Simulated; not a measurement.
# How long does CCSD(T) take for CH8InSi2?

CH8InSi2 (SMILES C[SiH2][In+][SiH3]) has 12 atoms, and is taken here with a charge of +1 and with spin multiplicity 1. A run at the CCSD(T)/def2-SVP level (116 basis functions) finished in 6.6 s, on 2 threads of an Intel Xeon 6975P-C (Granite Rapids). Every run below took under ten seconds.

Neighbour distances: In–Si 2.61 to 2.62 Å, Si–C 1.87 Å, Si–H 1.49 Å, C–H 1.10 Å. Single points, computed with an electronic-structure code. Settings: core potential. Hardware for each run: 2 threads of an Intel Xeon 6975P-C (Granite Rapids).
- PBE0 (def2-TZVPD, 251 functions; also forces): 6.6 s; energy −811.53879 hartree, HOMO–LUMO gap 4.67 eV
- MP2 (def2-TZVPP, 277 functions; 15 frozen orbitals): 5.1 s; energy −810.11926 hartree, correlation energy −0.68904 hartree
- CCSD(T) (def2-SVP, 116 functions; 15 frozen orbitals): 6.6 s; energy −809.66835 hartree, correlation energy −0.49319 hartree

No ratio to PBE0/def2-TZVPD is drawn for MP2/def2-TZVPP or CCSD(T)/def2-SVP, since the runs differ in settings.

Another geometry was used too. Neighbour distances: In–Si 2.77 to 2.79 Å, Si–C 1.91 Å, Si–H 1.48 Å, C–H 1.09 Å. Single point, computed with an electronic-structure code. Settings: def2-SVP (116 functions); no search from other starts; core potential. r²SCAN-D4 took 1.2 s on 2 threads of an Intel Xeon 6975P-C (Granite Rapids). Result: energy −811.56279 hartree, HOMO–LUMO gap 3.38 eV.

The CCSD(T)/def2-SVP run was launched with `dft run input.yaml --threads 2 --pin off --max-ram 4350MiB --events-out events.jsonl --progress --plain --runs-dir runs`.

Each time is the wall time of a single run on a host shared with other jobs, which makes it rough. The program was a development build of December 2026, and later builds may differ in speed. Unless noted, its times include a search for a lower state from other starts. The results hold for the settings shown, and need not be converged.
